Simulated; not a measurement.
CH4OSZn at 2 levels of theory: results, times and hardware

CH4OSZn (SMILES [CH2]1S[OH+][ZnH-]1) has 8 atoms, and is taken here as neutral and with spin multiplicity 1. A run at the r²SCAN-D4/def2-SVP level (97 basis functions) finished in 2.0 s, on 2 threads of an Arm Neoverse V1. Every run below took under ten seconds.

Neighbour distances include: Zn–O 2.19 Å, Zn–C 2.06 Å, S–O 1.75 Å, C–S 1.77 Å. Single points, run with an electronic-structure code. Each run used 2 threads of an Arm Neoverse V1.

Method     Basis                    Energy (hartree)  Wall time  Notes
r²SCAN-D4  def2-SVP (97 functions)  −2292.70376       2.0 s      no search from other starts
HF         STO-3G (41 functions)    −2263.87582       2.4 s

No cost ratio is given, since the runs differ in settings.

The r²SCAN-D4/def2-SVP run was launched with:
    dft run input.yaml --threads 2 --pin off --max-ram 4350MiB --events-out events.jsonl --progress --plain --runs-dir runs

Each time is the wall time of a single run on a shared host, where other jobs can slow it. The program was a development build of December 2026, and later builds may differ in speed. Unless noted, its times include a search for a lower state from other starts. Results belong to these settings; their convergence is not shown here.
